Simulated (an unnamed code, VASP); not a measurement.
CdAl15N16 at 3 levels of theory: results, times and hardware

The system is a supercell of composition CdAl15N16 with a charge of −1 per cell. A run at the HSE06 level (32 atoms, 1×1×1 shifted k mesh) finished in 7.8 s in the unnamed code, on 8 threads of an Intel Xeon Gold 6455B (Sapphire Rapids), building on an earlier run.

Cell: 32 atoms, edges of 6.260, 6.260 and 10.035 Å, angles of 90°, 90° and 120°, 10.64 Å³ per atom. Single points with forces, computed with the unnamed code. Settings: a 1×1×1 shifted k mesh; no spin polarisation. Each one ran with 8 threads of an Intel Xeon Gold 6455B (Sapphire Rapids).

Method  Basis                         Gap (eV)  Largest force (eV/Å)  Wall time  Notes
PBE     PAW (an earlier set), 550 eV  4.87      0.017                 1.6 s
r²SCAN  PAW (an earlier set), 500 eV  5.42      0.118                 2.1 s
HSE06   PAW (an earlier set), 420 eV  6.22      0.124                 7.8 s      started from an earlier run; also populations and analysis of states

No ratio to PBE is drawn for r²SCAN or HSE06, since the runs differ in settings.

The cell is the same as above. Single points with forces and stress, run with VASP 6.6.1. Settings: plane waves to 520 eV with PAW (Al, Cd, N); no spin polarisation.

Method  k mesh         Largest force (eV/Å)  Hardware                                                 Notes
PBE     2×2×2 shifted  0.466                 1 MPI rank, Intel Xeon Platinum 8259CL (Cascade Lake)
r²SCAN  1×1×1 shifted  0.490                 1 MPI rank, Intel Xeon Platinum 8259CL (Cascade Lake)
HSE06   1×1×1 shifted  0.127                 1 MPI rank, Intel Xeon Platinum 8488C (Sapphire Rapids)  PRECFOCK = Fast; symmetry off

The HSE06 (unnamed code) run was launched with:
    dft run input.yaml --threads 8 --pin off --max-ram 18841MiB --backend cpu --events-out ev --progress --plain --runs-dir out

Each time is the wall time of a single run on a host shared with other jobs, which makes it rough. The times of the unnamed code are those of a development build of December 2026. Gaps lie between the cell's highest filled and lowest empty level on the k mesh. The 1×1×1 mesh is coarse, and a denser one would cost more. Results belong to these settings; their convergence is not shown here.
